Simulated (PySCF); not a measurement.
# How long does PBE0 take for C3H7ClGaN?

C3H7ClGaN (SMILES CC#[N+][GaH2-][CH2]Cl) has 13 atoms, and is taken here as neutral and with spin multiplicity 1. An NMR calculation at the PBE0/pcSseg-1 level (168 basis functions) needed 36 s in PySCF, on 1 thread of an Arm Neoverse N1. Every run below took under five minutes.

Neighbour distances include: Ga–N 2.16 Å, Ga–C 2.00 Å, C–Cl 1.81 Å, C–N 1.15 Å. NMR calculations, computed with PySCF 2.14.0 (with in-house routines). Settings: density fitting. Each run used 1 thread of an Arm Neoverse N1.
- PBE0 (pcSseg-1, 168 functions; continuum solvent, water): 36 s; mean C shielding 129.6 ppm, mean H shielding 28.27 ppm, HOMO–LUMO gap 7.17 eV
- ωB97X-D (pcSseg-2, 348 functions): 2.8 min; mean C shielding 131.5 ppm, mean H shielding 28.56 ppm, HOMO–LUMO gap 9.59 eV

No cost ratio is given, since the runs differ in settings.

Times are wall-clock times, each measured once on a host shared with other jobs, which makes it rough. The results hold for the settings shown, and need not be converged.
